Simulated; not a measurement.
LiMg3: results and run times by method

The system is a periodic cell of composition LiMg3. A relaxation of cell and atoms at the r²SCAN level (4 atoms, 10×10×10 k mesh) took 4.9 min, on 2 threads of an Arm Neoverse V1.

Starting cell: 4 atoms, edges of 5.477, 4.365 and 4.368 Å, angles of 89.9°, 113.5° and 66.5°, 21.57 Å³ per atom. Relaxation of cell and atoms, computed with an electronic-structure code. Settings: plane waves to 500 eV with PAW; a 10×10×10 k mesh; no spin polarisation. r²SCAN took 4.9 min on 2 threads of an Arm Neoverse V1. Result: relaxed volume 21.72 Å³/atom, no gap.

Starting cell: 4 atoms, edges of 6.071, 6.071 and 5.927 Å, angles of 119.2°, 119.2° and 29.2°, 23.01 Å³ per atom. Relaxation of cell and atoms, computed with an electronic-structure code. Further output: fields on a grid. Settings: plane waves to 420 eV with PAW; a 12×12×8 k mesh; no spin polarisation. PBE took 29 s on 2 threads of an AMD EPYC 9R45 (Zen 5). Result: relaxed volume 23.11 Å³/atom, no gap.

The r²SCAN run was launched with:
    dft run input.yaml --threads 2 --pin off --max-ram 5120MiB --backend cpu --events-out ev --progress --plain --runs-dir out

Times are wall-clock times, each measured once on a host shared with other jobs, which makes it rough. The program was a development build of December 2026, and later builds may differ in speed. Results belong to these settings; their convergence is not shown here.
